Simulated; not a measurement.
The cost of calculations on C4H7FO3S

C4H7FO3S (SMILES O=S1OCC(CCF)O1) has 16 atoms, and is taken here as neutral and with spin multiplicity 1. A run at the r²SCAN-D4/def2-SVP level (165 basis functions) took 2.5 s, on 4 threads of an Arm Neoverse V1. Every run below took under ten seconds.

Neighbour distances include: S–O 1.43 to 1.68 Å, C–F 1.38 Å, C–O 1.40 to 1.41 Å, C–C 1.52 to 1.54 Å. Single points, run with an electronic-structure code. Hardware for each run: 4 threads of an Arm Neoverse V1.

Method     Basis                     Energy (hartree)  Wall time  Notes
r²SCAN-D4  def2-SVP (165 functions)  −879.52080        2.5 s      no search from other starts
HF         STO-3G (56 functions)     −866.25308        0.28 s

No ratio is drawn from the two times, since the runs differ in settings.

The r²SCAN-D4/def2-SVP run was launched with:
    dft run input.yaml --threads 4 --pin off --max-ram 7830MiB --events-out events.jsonl --progress --plain --runs-dir runs

Times are wall-clock times, each measured once on a host shared with other jobs, which makes it rough. The program was a development build of December 2026, and later builds may differ in speed. Unless noted, its times include a search for a lower state from other starts. The results hold for the settings shown, and need not be converged.
